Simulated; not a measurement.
The cost of calculations on C2H5B2

C2H5B2 (SMILES B1C=[BH-]C1) has 9 atoms, and is taken here with a charge of −1 and with spin multiplicity 1. A run at the r²SCAN-D4/def2-SVPD level (120 basis functions) needed 3.6 s, on 2 threads of an Arm Neoverse N1. Every run below took under ten seconds.

Neighbour distances: B–C 1.48 to 1.62 Å, C–H 1.10 to 1.11 Å, B–H 1.21 Å. Single points, run with an electronic-structure code. Hardware for each run: 2 threads of an Arm Neoverse N1.

Method     Basis                      Energy (hartree)  HOMO–LUMO gap (eV)  Wall time  Notes
r²SCAN-D4  def2-SVPD (120 functions)  −128.72943        4.27                3.6 s      no search from other starts
HF         STO-3G (25 functions)      −126.29826        –                   0.18 s

No cost ratio is given, since the runs differ in settings.

The r²SCAN-D4/def2-SVPD run was launched with:
    dft run input.yaml --threads 2 --pin off --max-ram 4350MiB --events-out events.jsonl --progress --plain --runs-dir runs

Each time is the wall time of a single run on a shared host, where other jobs can slow it. The program was a development build of December 2026, and later builds may differ in speed. Unless noted, its times include a search for a lower state from other starts. The results hold for the settings shown, and need not be converged.
